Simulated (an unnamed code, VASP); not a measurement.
# Zr9O15: results and run times by method

The system is a slab of composition Zr9O15. A run at the r²SCAN+rVV10 level (24 atoms, 9×9×1 k mesh) finished in 17 s in the unnamed code, on one NVIDIA H100 GPU and 4 threads of an AMD EPYC 7R13 (Zen 3).

Cell: 24 atoms, edges of 6.220, 6.220 and 25.996 Å, angles of 90°, 90° and 120°. Single point with forces, run with the unnamed code. Settings: plane waves to 500 eV with PAW (an earlier set); a 9×9×1 k mesh; no spin polarisation. r²SCAN+rVV10 took 17 s on one NVIDIA H100 GPU and 4 threads of an AMD EPYC 7R13 (Zen 3). Result: gap 0.14 eV, largest force 1.595 eV/Å.

The forces show that the atoms are well away from equilibrium.

Another structure of this composition: 24 atoms, edges of 6.266, 6.266 and 24.543 Å, angles of 90°, 90° and 120°. Single point with forces and stress, computed with VASP 6.6.1. Settings: plane waves to 520 eV with PAW (O, Zr_sv); a 6×6×1 k mesh; no spin polarisation; PBE. Result: gap 0.09 eV, largest force 0.040 eV/Å.

Times are wall-clock times, each measured once on a host shared with other jobs, which makes it rough. Other jobs may have used the GPU too. The unnamed code was a development build of December 2026, and later builds may differ in speed. Gaps lie between the cell's highest filled and lowest empty level on the k mesh. The results hold for the settings shown, and need not be converged.
